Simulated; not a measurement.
# The cost of calculations on C9H6N2

C9H6N2 (SMILES CC1=CC(=CC#CC#N)C=N1) has 17 atoms, and is taken here as neutral and with spin multiplicity 1. A run at the r²SCAN-D4/def2-SVP level (184 basis functions) took 1.7 s, on 8 threads of an Arm Neoverse V2. Every run below took under ten seconds.

Neighbour distances: C–N 1.15 to 1.42 Å, C–C 1.22 to 1.48 Å, C–H 1.07 to 1.09 Å. Single points, computed with an electronic-structure code. Each one ran with 8 threads of an Arm Neoverse V2.

| Method | Basis | Energy (hartree) | HOMO–LUMO gap (eV) | Wall time | Notes |
| --- | --- | --- | --- | --- | --- |
| r²SCAN-D4 | def2-SVP (184 functions) | −455.34874 | 2.03 | 1.7 s | no search from other starts |
| HF | STO-3G (61 functions) | −447.44156 | – | 0.22 s |  |

No ratio is drawn from the two times, since the runs differ in settings.

The r²SCAN-D4/def2-SVP run was launched with `dft run input.yaml --threads 8 --pin off --max-ram 13920MiB --events-out events.jsonl --progress --plain --runs-dir runs`.

Times are wall-clock times, each measured once on a shared host, where other jobs can slow it. The program was a development build of December 2026, and later builds may differ in speed. Unless noted, its times include a search for a lower state from other starts. Results belong to these settings; their convergence is not shown here.
